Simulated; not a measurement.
# C3H7Ga at 4 levels of theory: results, times and hardware

C3H7Ga has 11 atoms, and is taken here as neutral and with spin multiplicity 1. A run at the CCSD(T)/def2-SVP level (109 basis functions) took 6.0 s, on 2 threads of an Intel Xeon 6975P-C (Granite Rapids). Every run below took under ten seconds.

Neighbour distances: Ga–C 2.05 Å, C–C 1.52 to 1.53 Å, C–H 1.10 to 1.11 Å. Single points, computed with an electronic-structure code. Each run used 2 threads of an Intel Xeon 6975P-C (Granite Rapids).

| Method | Basis | Energy (hartree) | Correlation energy (hartree) | HOMO–LUMO gap (eV) | Dipole (D) | Wall time | Notes |
| --- | --- | --- | --- | --- | --- | --- | --- |
| PBE0 | def2-TZVPD (228 functions) | −2043.00281 | – | 4.02 | 0.70 | 4.5 s | also forces |
| MP2 | def2-TZVPP (239 functions) | −2041.68352 | −0.73449 | – | – | 3.9 s | 12 frozen orbitals |
| CCSD(T) | def2-SVP (109 functions) | −2041.26545 | −0.69190 | – | – | 6.0 s | 12 frozen orbitals |

No ratio to PBE0/def2-TZVPD is drawn for MP2/def2-TZVPP or CCSD(T)/def2-SVP, since the runs differ in settings.

Another geometry was used too. Neighbour distances: Ga–C 2.16 Å, C–C 1.53 to 1.54 Å, C–H 1.09 to 1.11 Å. Single point, run with an electronic-structure code. Settings: def2-SVP (109 functions); no search from other starts. r²SCAN-D4 took 1.0 s on 2 threads of an Intel Xeon 6975P-C (Granite Rapids). Result: energy −2042.93772 hartree, HOMO–LUMO gap 2.70 eV.

The CCSD(T)/def2-SVP run was launched with `dft run input.yaml --threads 2 --pin off --max-ram 5220MiB --events-out events.jsonl --progress --plain --runs-dir runs`.

Times are wall-clock times, each measured once on a shared host, where other jobs can slow it. The program was a development build of December 2026, and later builds may differ in speed. Unless noted, its times include a search for a lower state from other starts. Results belong to these settings; their convergence is not shown here.
